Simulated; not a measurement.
# C2H3Si: results and run times by method

C2H3Si has 6 atoms, and is taken here as neutral and with spin multiplicity 2. A geometry optimisation at the PBE0-D4/def2-TZVP level (117 basis functions) took 80 s, on 2 threads of an Arm Neoverse V1. Every run below took under five minutes.

Neighbour distances at the start: Si–C 1.90 Å, C–C 1.29 Å, Si–H 1.55 Å, C–H 1.09 to 1.15 Å. Geometry optimisation, run with an electronic-structure code. Settings: def2-TZVP (117 functions); unrestricted. PBE0-D4 took 80 s on 2 threads of an Arm Neoverse V1. Result: energy −367.20419 hartree, dipole 0.70 D.

Neighbour distances at the start: Si–C 1.77 Å, C–C 1.30 Å, Si–H 1.51 Å, C–H 1.06 to 1.09 Å. Geometry optimisation, computed with an electronic-structure code. Settings: def2-SVP (61 functions); unrestricted. PBE-D4 took 14 s on 2 threads of an Arm Neoverse V1. Result: energy −366.93119 hartree, dipole 1.11 D.

The PBE0-D4/def2-TZVP run was launched with `dft run in.yaml --threads 2 --pin off --events-out ev --progress --plain --max-ram 4352MiB`.

Each time is the wall time of a single run on a shared host, where other jobs can slow it. The times of the program are those of a development build of December 2026. Unless noted, its times include a search for a lower state from other starts. The results hold for the settings shown, and need not be converged.
